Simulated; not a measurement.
# How long does PBE0 take for BSiNH3?

BSiNH3 (SMILES B1[N][SiH2]1) has 6 atoms, and is taken here as neutral and with spin multiplicity 2. A geometry optimisation at the PBE0-D4/def2-TZVP level (117 basis functions) needed 45 s, on 2 threads of an Arm Neoverse V1. Every run below took under a minute.

Neighbour distances include: Si–N 1.73 Å, B–Si 2.05 Å, B–N 1.33 Å, Si–H 1.46 Å. Single points, run with an electronic-structure code. Settings: unrestricted. Hardware for each run: 1 thread of an Arm Neoverse V1.

| Method | Basis | Energy (hartree) | Wall time | Notes |
| --- | --- | --- | --- | --- |
| r²SCAN-D4 | def2-SVP (61 functions) | −370.62018 | 2.5 s | no search from other starts |
| HF | STO-3G (22 functions) | −365.38938 | 0.14 s |  |

No ratio is drawn from the two times, since the runs differ in settings.

Neighbour distances at the start include: Si–N 1.73 Å, B–Si 2.05 Å, B–N 1.33 Å, Si–H 1.45 to 1.46 Å. Geometry optimisation, run with an electronic-structure code. Settings: def2-TZVP (117 functions); unrestricted. PBE0-D4 took 45 s on 2 threads of an Arm Neoverse V1. Result: energy −370.69241 hartree, dipole 1.28 D.

The PBE0-D4/def2-TZVP run was launched with `dft run in.yaml --threads 2 --pin off --events-out ev --progress --plain --max-ram 4352MiB`.

Each time is the wall time of a single run on a shared host, where other jobs can slow it. The program was a development build of December 2026, and later builds may differ in speed. Unless noted, its times include a search for a lower state from other starts. The results hold for the settings shown, and need not be converged.
